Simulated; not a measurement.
# What HF and r²SCAN cost for GaSi2H2OCl

GaSi2H2OCl has 7 atoms, and is taken here as neutral and with spin multiplicity 1. A run at the r²SCAN-D4/def2-SVP level (110 basis functions) needed 1.4 s, on 2 threads of an Intel Xeon 6975P-C (Granite Rapids). Every run below took under ten seconds.

Neighbour distances include: Ga–Cl 2.16 Å, Ga–Si 2.73 Å, Si–Si 2.37 Å, Si–O 1.51 Å. Single points, computed with an electronic-structure code. Hardware for each run: 2 threads of an Intel Xeon 6975P-C (Granite Rapids).

| Method | Basis | Energy (hartree) | HOMO–LUMO gap (eV) | Wall time | Notes |
| --- | --- | --- | --- | --- | --- |
| r²SCAN-D4 | def2-SVP (110 functions) | −3039.72370 | 2.27 | 1.4 s | no search from other starts |
| HF | STO-3G (52 functions) | −3001.56560 | – | 1.1 s |  |

No cost ratio is given, since the runs differ in settings.

The r²SCAN-D4/def2-SVP run was launched with `dft run input.yaml --threads 2 --pin off --max-ram 4350MiB --events-out events.jsonl --progress --plain --runs-dir runs`.

Each time is the wall time of a single run on a shared host, where other jobs can slow it. The times of the program are those of a development build of December 2026. Unless noted, its times include a search for a lower state from other starts. The results hold for the settings shown, and need not be converged.
